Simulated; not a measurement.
# C2H11NSi at 12 levels of theory: results, times and hardware

C2H11NSi has 15 atoms, and is taken here as neutral and with spin multiplicity 1. A run at the CCSD(T)/def2-TZVPP level (289 basis functions) took 2.2 min, on 8 threads of an Intel Xeon at 2.5 GHz.

Neighbour distances include: Si–N 1.87 Å, Si–C 1.87 Å, C–N 1.46 Å, Si–H 1.48 to 1.52 Å. No bond of normal length joins C2H10NSi and H, which come within 1.17 Å. The geometry comes from a search for a transition state. Single points, computed with an electronic-structure code. Each one ran with 8 threads of an Intel Xeon at 2.5 GHz.

| Method | Basis | Energy (hartree) | Correlation energy (hartree) | HOMO–LUMO gap (eV) | Wall time | Notes |
| --- | --- | --- | --- | --- | --- | --- |
| BLYP-D4 | def2-TZVPP (289 functions) | −426.99974 | – | – | 3.0 s |  |
| PBE-D4 | def2-TZVPP (289 functions) | −426.73154 | – | – | 3.2 s |  |
| B97M-V | def2-TZVPP (289 functions) | −426.98438 | – | – | 9.0 s |  |
| r²SCAN-D4 | def2-TZVPP (289 functions) | −426.95555 | – | – | 5.0 s |  |
| HF | STO-3G (35 functions) | −420.39424 | – | – | 0.46 s |  |
| B3LYP-D4 | def2-TZVPP (289 functions) | −427.11491 | – | – | 3.7 s |  |
| PBE0-D4 | def2-TZVPP (289 functions) | −426.78109 | – | 6.77 | 4.6 s |  |
| ωB97M-V | def2-TZVPP (289 functions) | −426.94748 | – | – | 9.5 s |  |
| PBE-QIDH | def2-TZVPP (289 functions) | −426.66940 | – | – | 7.5 s | 8 frozen orbitals |
| MP2 | def2-QZVPP (571 functions) | −426.30382 | −0.80095 | – | 40 s | 8 frozen orbitals |
| RPA@PBE | def2-TZVPP (289 functions) | −426.74475 | −1.30906 | – | 7.5 s | 8 frozen orbitals |
| CCSD(T) | def2-TZVPP (289 functions) | −426.32584 | −0.83929 | – | 2.2 min | 8 frozen orbitals |

At the same numerical settings on the same kind of machine, PBE-QIDH/def2-TZVPP took about 2.3 times as long as PBE-D4/def2-TZVPP, RPA@PBE/def2-TZVPP about 2.3 times and CCSD(T)/def2-TZVPP about 41 times. No ratio to PBE-D4/def2-TZVPP is drawn for MP2/def2-QZVPP, since the runs differ in settings.

The CCSD(T)/def2-TZVPP run was launched with `dft run in.yaml --threads 8 --pin off --events-out ev --progress --plain --max-ram 19148MiB`.

Each time is the wall time of a single run on a shared host, where other jobs can slow it. The program was a development build of December 2026, and later builds may differ in speed. Unless noted, its times include a search for a lower state from other starts. Results belong to these settings; their convergence is not shown here.
